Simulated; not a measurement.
# How long does CCSD(T) take for LiSiNHCl?

LiSiNHCl (SMILES Cl[Si]1=[NH+][Li-]1) has 5 atoms, and is taken here as neutral and with spin multiplicity 1. A run at the CCSD(T)/def2-TZVPP level (148 basis functions) finished in 26 s, on 1 thread of an Arm Neoverse V1.

Neighbour distances include: Si–Cl 2.15 Å, Si–N 1.68 Å, Li–Si 2.62 Å, Li–N 1.81 Å. Single points, computed with an electronic-structure code. Each run used 1 thread of an Arm Neoverse V1.

| Method | Basis | Energy (hartree) | Correlation energy (hartree) | HOMO–LUMO gap (eV) | Dipole (D) | Wall time | Notes |
| --- | --- | --- | --- | --- | --- | --- | --- |
| PBE0 | def2-TZVPD (152 functions) | −812.33730 | – | 4.85 | 7.48 | 5.7 s | also forces |
| CCSD(T) | def2-TZVPP (148 functions) | −811.63713 | −0.60323 | – | – | 26 s | 11 frozen orbitals |

No cost ratio is given, since the runs differ in settings.

Another geometry was used too. Neighbour distances include: Si–Cl 2.11 Å, Si–N 1.66 Å, Li–Si 2.50 Å, Li–N 1.83 Å. Single point, computed with an electronic-structure code. Settings: def2-SVP (64 functions); no search from other starts. r²SCAN-D4 took 1.8 s on 1 thread of an Arm Neoverse V1. Result: energy −812.26849 hartree.

The CCSD(T)/def2-TZVPP run was launched with `dft run input.yaml --threads 1 --pin off --max-ram 2610MiB --events-out events.jsonl --progress --plain --runs-dir runs`.

Times are wall-clock times, each measured once on a host shared with other jobs, which makes it rough. The times of the program are those of a development build of December 2026. Unless noted, its times include a search for a lower state from other starts. Results belong to these settings; their convergence is not shown here.
